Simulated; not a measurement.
# SnH3OCl3 at 2 levels of theory: results, times and hardware

SnH3OCl3 has 8 atoms, and is taken here as neutral and with spin multiplicity 1. A geometry optimisation at the PBE0/def2-SVP level (109 basis functions) took 9.5 s, on 4 threads of an Intel Xeon Platinum 8488C (Sapphire Rapids). Every run below took under a minute.

Neighbour distances at the start: Sn–Cl 2.34 to 2.39 Å, Sn–H 1.69 Å, O–H 0.97 to 0.98 Å. No bond of normal length joins SnHCl3 and H2O, which come within 2.58 Å. Geometry optimisation, computed with an electronic-structure code. Settings: def2-SVP (109 functions); core potential. PBE0 took 9.5 s on 4 threads of an Intel Xeon Platinum 8488C (Sapphire Rapids). Result: energy −1671.03708 hartree, dipole 3.94 D.

Neighbour distances at the start: Sn–Cl 2.34 to 2.36 Å, Sn–H 1.73 Å, O–H 0.98 to 0.99 Å. No bond of normal length joins SnHCl3 and H2O, which come within 1.87 Å. Geometry optimisation, run with an electronic-structure code. Settings: def2-SVP (109 functions); core potential. PBE took 14 s on 4 threads of an Intel Xeon 6975P-C (Granite Rapids). Result: energy −1670.90898 hartree, dipole 3.32 D.

The PBE0 run was launched with `dft run input.yaml --threads 4 --pin off --max-ram 5120MiB --backend cpu --events-out ev --progress --plain --runs-dir out`.

Each time is the wall time of a single run on a host shared with other jobs, which makes it rough. The times of the program are those of a development build of December 2026. Unless noted, its times include a search for a lower state from other starts. Results belong to these settings; their convergence is not shown here.
